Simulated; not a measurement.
# What PBE and PBE0 cost for La4O6

La4O6 has 10 atoms, and is taken here as neutral and with spin multiplicity 1. A run at the PBE0-D4/def2-TZVP level (346 basis functions) finished in 18 s, on 4 threads of an Arm Neoverse V1, building on an earlier run.

Neighbour distances: La–La 3.26 to 4.37 Å, La–O 2.13 to 2.65 Å. Single points, computed with an electronic-structure code. Settings: def2-TZVP (346 functions); no search from other starts; core potential; started from an earlier run. Each one ran with 4 threads of an Arm Neoverse V1.
- PBE-D4 (also forces): 15 s; energy −578.15573 hartree, HOMO–LUMO gap 2.13 eV, dipole 4.56 D
- r²SCAN-D4: 26 s; energy −578.37191 hartree, HOMO–LUMO gap 2.66 eV
- PBE0-D4: 18 s; energy −578.01200 hartree, HOMO–LUMO gap 3.85 eV

No ratio to PBE-D4 is drawn for r²SCAN-D4 or PBE0-D4, since the runs differ in settings.

The PBE0-D4 run was launched with `dft run in.yaml --threads 4 --pin off --events-out ev --progress --plain --max-ram 6963MiB`.

Each time is the wall time of a single run on a shared host, where other jobs can slow it. The times of the program are those of a development build of December 2026. Results belong to these settings; their convergence is not shown here.
